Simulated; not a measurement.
# What PBEsol and HSE06 cost for Ta8HO19

The system is a supercell of composition Ta8HO19. A run at the HSE06 level (28 atoms, 1×1×1 shifted k mesh) needed 53 s, on 8 threads of an Intel Xeon Platinum 8488C (Sapphire Rapids), building on an earlier run. Every run below took under a minute.

Cell: 28 atoms, edges of 12.505, 6.727 and 13.272 Å, angles of 68.6°, 30.1° and 81.3°, 17.42 Å³ per atom. Single points with forces, run with an electronic-structure code. Settings: a 1×1×1 shifted k mesh; spin-polarised; total moment held. Each run used 8 threads of an Intel Xeon Platinum 8488C (Sapphire Rapids).
- PBEsol (plane waves to 550 eV with PAW (an earlier set)): 5.3 s; gap 0.18 eV, largest force 0.028 eV/Å, net moment 1.00 μB
- r²SCAN (plane waves to 500 eV with PAW (an earlier set)): 12 s; gap 0.27 eV, largest force 0.120 eV/Å, net moment 1.00 μB
- HSE06 (plane waves to 420 eV with PAW (an earlier set); started from an earlier run; also populations, field gradients and analysis of states): 53 s; gap 0.53 eV, largest force 0.277 eV/Å, net moment 1.00 μB

No ratio to PBEsol is drawn for r²SCAN or HSE06, since the runs differ in settings. At one k point in this cell, the results of HSE06 may be off.

The HSE06 run was launched with `dft run input.yaml --threads 8 --pin off --max-ram 18841MiB --backend cpu --events-out ev --progress --plain --runs-dir out`.

Times are wall-clock times, each measured once on a shared host, where other jobs can slow it. The program was a development build of December 2026, and later builds may differ in speed. With spin, its times can include a search for a lower state. Gaps lie between the cell's highest filled and lowest empty level on the k mesh. The 1×1×1 mesh is coarse, and a denser one would cost more. The results hold for the settings shown, and need not be converged.
